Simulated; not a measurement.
# What PBE and CCSD(T) cost for C3H4Si

C3H4Si has 8 atoms, and is taken here as neutral and with spin multiplicity 1. A run at the CCSD(T)/def2-TZVPP level (191 basis functions) took 37 s, on 2 threads of an Arm Neoverse V2. Every run below took under a minute.

Neighbour distances: Si–C 1.70 to 1.80 Å, C–C 1.21 Å, Si–H 1.47 Å, C–H 1.07 to 1.08 Å. Single points, computed with an electronic-structure code. Settings: def2-TZVPP (191 functions). Each one ran with 2 threads of an Arm Neoverse V2.

| Method | Energy (hartree) | Correlation energy (hartree) | HOMO–LUMO gap (eV) | Wall time | Notes |
| --- | --- | --- | --- | --- | --- |
| PBE-D4 | −405.85289 | – | – | 1.6 s |  |
| r²SCAN-D4 | −406.05578 | – | – | 3.2 s |  |
| B3LYP-D4 | −406.19228 | – | – | 1.9 s |  |
| PBE0-D4 | −405.88573 | – | 4.90 | 2.0 s |  |
| ωB97M-V | −406.08076 | – | – | 6.5 s |  |
| CCSD(T) | −405.44869 | −0.64394 | – | 37 s | 8 frozen orbitals |

On like hardware and at like settings, r²SCAN-D4 took about 2.1 times as long as PBE-D4, ωB97M-V about 4.2 times and CCSD(T) about 24 times.

The CCSD(T) run was launched with `dft run in.yaml --threads 2 --pin off --events-out ev --progress --plain --max-ram 4352MiB`.

Each time is the wall time of a single run on a host shared with other jobs, which makes it rough. The program was a development build of December 2026, and later builds may differ in speed. Unless noted, its times include a search for a lower state from other starts. Results belong to these settings; their convergence is not shown here.
